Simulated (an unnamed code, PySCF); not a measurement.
# What r²SCAN cost for C4H3FN2O

C4H3FN2O (SMILES Oc1cnncc1F) has 11 atoms, and is taken here as neutral and with spin multiplicity 1.

Neighbour distances include: C–F 1.35 Å, C–O 1.34 Å, N–N 1.30 Å, C–N 1.31 to 1.32 Å. Single points, run with the unnamed code. Each run used 2 threads of an Arm Neoverse N1.

| Method | Basis | Energy (hartree) | Wall time | Notes |
| --- | --- | --- | --- | --- |
| r²SCAN-D4 | def2-SVP (127 functions) | −438.19263 | 4.5 s | no search from other starts |
| HF | STO-3G (43 functions) | −430.64733 | 0.46 s |  |

No ratio is drawn from the two times, since the runs differ in settings.

Neighbour distances include: C–F 1.35 Å, C–O 1.34 Å, N–N 1.30 Å, C–N 1.31 to 1.32 Å. TDDFT calculation with polarisability, run with PySCF 2.14.0 (with in-house routines). Settings: def2-SVPD (190 functions); density fitting; PBE0 (6 singlets and 2 triplets). Result: lowest singlet excitation 3.89 eV, HOMO–LUMO gap 5.63 eV.

The r²SCAN-D4/def2-SVP run was launched with `dft run input.yaml --threads 2 --pin off --max-ram 4350MiB --events-out events.jsonl --progress --plain --runs-dir runs`.

Times are wall-clock times, each measured once on a host shared with other jobs, which makes it rough. The times of the unnamed code are those of a development build of December 2026. Unless noted, its times include a search for a lower state from other starts. Results belong to these settings; their convergence is not shown here.
